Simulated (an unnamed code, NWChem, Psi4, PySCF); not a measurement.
What PBE cost for C2H4O2

C2H4O2 has 8 atoms, and is taken here with a charge of −1 and with spin multiplicity 2. A run at the CCSD(T)/ANO-RCC-VDZP level (76 basis functions) finished in the unnamed code, on 1 thread of an Arm Neoverse V2.

Neighbour distances: C–O 1.20 to 1.43 Å, C–H 1.09 to 1.10 Å. Single points, run with Psi4 1.11. Settings: unrestricted.

Method   Basis                      Energy (hartree)  Correlation energy (hartree)  Wall time  Hardware                                               Notes
BLYP     6-311+G** (112 functions)  −229.03478        –                             88 s       1 thread, Intel Xeon at 2.7 GHz                        also forces
PBE      6-311+G** (112 functions)  −228.83275        –                             2.4 min    1 thread, Intel Xeon Platinum 8259CL (Cascade Lake)    also forces
r²SCAN   6-311+G** (112 functions)  −228.96487        –                             3.6 min    1 thread, Intel Xeon at 2.7 GHz                        also forces
HF       3-21G (44 functions)       −226.37002        –                             1.8 s      1 thread, Intel Xeon Platinum 8488C (Sapphire Rapids)
B3LYP    6-311+G** (112 functions)  −229.09310        –                             74 s       1 thread, Intel Xeon Platinum 8375C (Ice Lake)
PBE0     6-311+G** (112 functions)  −228.82945        –                             1.8 min    1 thread, Intel Xeon Platinum 8375C (Ice Lake)         also forces
ωB97M-V  6-311+G** (112 functions)  −228.97873        –                             5.1 min    1 thread, Intel Xeon Platinum 8488C (Sapphire Rapids)
B2PLYP   6-311+G** (112 functions)  −228.86302        –                             67 s       1 thread, Intel Xeon Platinum 8488C (Sapphire Rapids)  4 frozen orbitals; density fitting for correlation
MP2      6-311+G** (112 functions)  −228.45817        −0.69194                      34 s       1 thread, Intel Xeon Platinum 8259CL (Cascade Lake)    4 frozen orbitals

At the same numerical settings on the same kind of machine, r²SCAN/6-311+G** took about 2.5 times as long as BLYP/6-311+G**. No ratio to BLYP/6-311+G** is drawn for the other higher levels, since the runs differ in hardware and settings. The highest filled level lies above zero in at least one run, where the extra charge is then held only by the finite basis.

The geometry is the same as above. Single points, run with the unnamed code. Settings: unrestricted. Hardware for each run: 1 thread of an Arm Neoverse V2.

Method   Basis                        Energy (hartree)  Correlation energy (hartree)  Notes
B3LYP    6-31G* (68 functions)        −228.94548        –
CCSD(T)  ANO-RCC-VDZP (76 functions)  −228.63711        −0.71243                      4 frozen orbitals; density fitting; also forces

The highest filled level lies above zero in at least one run, where the extra charge is then held only by the finite basis.

The geometry is the same as above. Single points, computed with PySCF 2.14.0. Settings: 6-311+G** (112 functions); unrestricted. Hardware for each run: 1 thread of an Arm Neoverse V2.

Method  Energy (hartree)  Notes
PBE     −228.83275
r²SCAN  −228.96464
PBE0    −228.82945
B2PLYP  −228.86303        4 frozen orbitals

The highest filled level lies above zero in at least one run, where the extra charge is then held only by the finite basis.

The geometry is the same as above. Single points, run with NWChem 7.3.0. Settings: 6-311+G** (112 functions); unrestricted. Hardware for each run: 1 thread of an Intel Xeon Platinum 8488C (Sapphire Rapids).

Method  Energy (hartree)  Correlation energy (hartree)  Notes
revPBE  −229.02286        –
TPSS    −229.11963        –
HF      −227.78760        –
B3LYP   −229.09309        –
B2PLYP  −228.87942        –                             4 frozen orbitals
MP2     −228.48035        −0.69275                      4 frozen orbitals

The highest filled level lies above zero in at least one run, where the extra charge is then held only by the finite basis.

The CCSD(T)/ANO-RCC-VDZP run was launched with:
    dft run run.yaml --threads 1 --pin off --max-ram 2610MiB --events-out events.jsonl --progress --plain --runs-dir runs

Times are wall-clock times, each measured once on a host shared with other jobs, which makes it rough. The results hold for the settings shown, and need not be converged.
